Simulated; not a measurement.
# C6H8N2: results and run times by method

C6H8N2 (SMILES N#CC1=CCC(N)C1) has 16 atoms, and is taken here as neutral and with spin multiplicity 1. A run at the CCSD(T)/def2-SVP level (152 basis functions) took 51 s, on 4 threads of an Arm Neoverse V1. Every run below took under a minute.

Neighbour distances: C–N 1.16 to 1.46 Å, C–C 1.35 to 1.56 Å, N–H 1.02 Å, C–H 1.09 to 1.11 Å. Single points, run with an electronic-structure code. Each one ran with 4 threads of an Arm Neoverse V1.
- MP2 (def2-TZVPP, 360 functions; 8 frozen orbitals): 13 s; energy −342.22961 hartree, correlation energy −1.36709 hartree
- CCSD(T) (def2-SVP, 152 functions; 8 frozen orbitals): 51 s; energy −341.70589 hartree, correlation energy −1.22563 hartree

No ratio is drawn from the two times, since the runs differ in settings.

Another geometry was used too. Neighbour distances: C–N 1.15 to 1.45 Å, C–C 1.34 to 1.55 Å, N–H 1.01 Å, C–H 1.08 to 1.09 Å. Single point, run with an electronic-structure code. Settings: def2-SVP (152 functions); no search from other starts. r²SCAN-D4 took 2.2 s on 4 threads of an Arm Neoverse V1. Result: energy −342.46506 hartree.

The CCSD(T)/def2-SVP run was launched with `dft run input.yaml --threads 4 --pin off --max-ram 8700MiB --events-out events.jsonl --progress --plain --runs-dir runs`.

Each time is the wall time of a single run on a host shared with other jobs, which makes it rough. The times of the program are those of a development build of December 2026. Unless noted, its times include a search for a lower state from other starts. The results hold for the settings shown, and need not be converged.
